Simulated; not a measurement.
# What PBE and RPA@PBE cost for Ag4H4

Ag4H4 has 8 atoms, and is taken here with a charge of +1 and with spin multiplicity 2. A run at the RPA@PBE/def2-TZVP level (184 basis functions) needed 20 s, on 4 threads of an Intel Xeon at 2.5 GHz, building on an earlier run.

Neighbour distances: Ag–Ag 2.77 to 3.35 Å, Ag–H 1.74 to 1.77 Å. Single points, run with an electronic-structure code. Settings: def2-TZVP (184 functions); unrestricted; no search from other starts; core potential; started from an earlier run. Each run used 4 threads of an Intel Xeon at 2.5 GHz.

| Method | Energy (hartree) | Correlation energy (hartree) | Wall time | Notes |
| --- | --- | --- | --- | --- |
| PBE-D4 | −590.19352 | – | 8.6 s | also forces |
| r²SCAN-D4 | −590.34684 | – | 15 s |  |
| HF | −586.48672 | – | 15 s |  |
| PBE0-D4 | −590.10614 | – | 14 s |  |
| r²SCANh-D4 | −590.27383 | – | 20 s |  |
| B2PLYP | −589.52534 | – | 18 s | no frozen orbitals |
| MP2 | −588.51740 | −2.03068 | 19 s | no frozen orbitals |
| RPA@PBE | −589.07286 | −2.67966 | 20 s | no frozen orbitals |

No ratio to PBE-D4 is drawn for the higher levels, since the runs differ in settings.

The RPA@PBE run was launched with `dft run in.yaml --threads 4 --pin off --events-out ev --progress --plain --max-ram 4787MiB`.

Each time is the wall time of a single run on a host shared with other jobs, which makes it rough. The program was a development build of December 2026, and later builds may differ in speed. The results hold for the settings shown, and need not be converged.
